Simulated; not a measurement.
# How long does r²SCAN take for C3H6K?

C3H6K has 10 atoms, and is taken here as neutral and with spin multiplicity 2. A run at the r²SCAN-D4/def2-SVP level (96 basis functions) took 3.6 s, on 2 threads of an Arm Neoverse V2.

Neighbour distances: K–C 3.01 to 3.37 Å, C–C 1.29 to 1.33 Å, K–H 2.79 Å, C–H 1.08 to 1.11 Å. No bond of normal length joins C3H4K, H and H, which come within 0.79 Å. Single points, computed with an electronic-structure code. Settings: unrestricted. Each run used 2 threads of an Arm Neoverse V2.

| Method | Basis | Energy (hartree) | Wall time | Notes |
| --- | --- | --- | --- | --- |
| r²SCAN-D4 | def2-SVP (96 functions) | −717.45123 | 3.6 s | no search from other starts |
| HF | STO-3G (34 functions) | −708.60630 | 0.28 s |  |

No ratio is drawn from the two times, since the runs differ in settings. ⟨S²⟩ of the unrestricted determinant reaches 1.41, against 0.75 for a pure spin state.

The r²SCAN-D4/def2-SVP run was launched with `dft run input.yaml --threads 2 --pin off --max-ram 4350MiB --events-out events.jsonl --progress --plain --runs-dir runs`.

Each time is the wall time of a single run on a host shared with other jobs, which makes it rough. The times of the program are those of a development build of December 2026. Unless noted, its times include a search for a lower state from other starts. Results belong to these settings; their convergence is not shown here.
